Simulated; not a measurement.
# How long does PBE0 take for C10H10CoI2N2?

C10H10CoI2N2 has 25 atoms, and is taken here with a charge of +1 and with spin multiplicity 3, which need not be its ground state. A run at the PBE0-D4/def2-TZVP level (577 basis functions) took 31 s, on one NVIDIA H100 GPU and 2 threads of an AMD EPYC 7R13 (Zen 3).

Neighbour distances include: Co–I 2.54 Å, Co–N 2.00 Å, C–N 1.35 Å, C–C 1.39 to 1.40 Å. Single points, computed with an electronic-structure code. Settings: def2-TZVP (577 functions); unrestricted; no search from other starts; density fitting; core potential. Each run used one NVIDIA H100 GPU and 2 threads of an AMD EPYC 7R13 (Zen 3).
- PBE-D4 (started from an earlier run): 13 s; energy −2474.01992 hartree
- r²SCAN-D4 (started from an earlier run): 14 s; energy −2474.81373 hartree
- PBE0-D4: 31 s; energy −2474.08148 hartree

No ratio to PBE-D4 is drawn for r²SCAN-D4 or PBE0-D4, because of different settings or a start from an earlier run. ⟨S²⟩ of the unrestricted determinant reaches 2.84, against 2.00 for a pure spin state.

The PBE0-D4 run was launched with `dft run in.yaml --threads 2 --pin off --events-out ev --progress --plain --max-ram 32768MiB --backend cuda --devices 0, --max-vram 18GiB`.

Times are wall-clock times, each measured once on a host shared with other jobs, which makes it rough. Other jobs may have used the GPU too. The times of the program are those of a development build of December 2026. The results hold for the settings shown, and need not be converged.
